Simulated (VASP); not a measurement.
# Bi at 2 levels of theory: results, times and hardware

The system is a crystal of composition Bi. A run at the r²SCAN level (8 atoms, 4×4×4 k mesh) finished in 14 min in VASP, with 1 MPI rank on an Intel Xeon Platinum 8481C (Sapphire Rapids).

Cell: 8 atoms, space group Pm-3n, edges of 6.529 Å, angles of 90°, 34.79 Å³ per atom. Single points with fields on a grid, run with VASP 6.6.1. Settings: plane waves to 520 eV with PAW (Bi_d); a 4×4×4 k mesh; no spin polarisation.

| Method | Gap (eV) | Pressure (GPa) | Wall time | Hardware |
| --- | --- | --- | --- | --- |
| PBEsol | none | −5.2 | 2.0 min | 1 MPI rank, Intel Xeon 6975P-C (Granite Rapids) |
| r²SCAN | none | −3.6 | 14 min | 1 MPI rank, Intel Xeon Platinum 8481C (Sapphire Rapids) |

No ratio is drawn from the two times, since the runs differ in hardware and settings. The time of r²SCAN includes a first step with PBE, which took 3.0 min. A busy host probably lengthened the run of PBEsol.

Each step of the r²SCAN run was launched with `mpirun -np 1 vasp_std > vasp.out`.

Each time is the wall time of a single run on a host shared with other jobs, which makes it rough. The results hold for the settings shown, and need not be converged.
